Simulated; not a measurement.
# Timings for N2O: r²SCAN and CCSD(T)

N2O (SMILES N1=NO1) has 3 atoms, and is taken here as neutral and with spin multiplicity 3, which need not be its ground state. A run at the CCSD(T)/def2-TZVPP level (93 basis functions) took 7.2 s, on 1 thread of an Arm Neoverse V2. Every run below took under ten seconds.

Neighbour distances: N–O 1.38 Å, N–N 1.43 Å. Single point, run with an electronic-structure code. Settings: def2-TZVPP (93 functions); unrestricted. CCSD(T) (3 frozen orbitals) took 7.2 s on 1 thread of an Arm Neoverse V2. Result: energy −184.24255 hartree, correlation energy −0.61581 hartree.

Another geometry was used too. Neighbour distances: N–O 1.43 Å, N–N 1.19 Å. Single point, run with an electronic-structure code. Settings: def2-SVP (42 functions); unrestricted; no search from other starts. r²SCAN-D4 took 1.1 s on 1 thread of an Arm Neoverse V2. Result: energy −184.21229 hartree.

The CCSD(T)/def2-TZVPP run was launched with `dft run input.yaml --threads 1 --pin off --max-ram 2610MiB --events-out events.jsonl --progress --plain --runs-dir runs`.

Each time is the wall time of a single run on a shared host, where other jobs can slow it. The program was a development build of December 2026, and later builds may differ in speed. Unless noted, its times include a search for a lower state from other starts. Results belong to these settings; their convergence is not shown here.
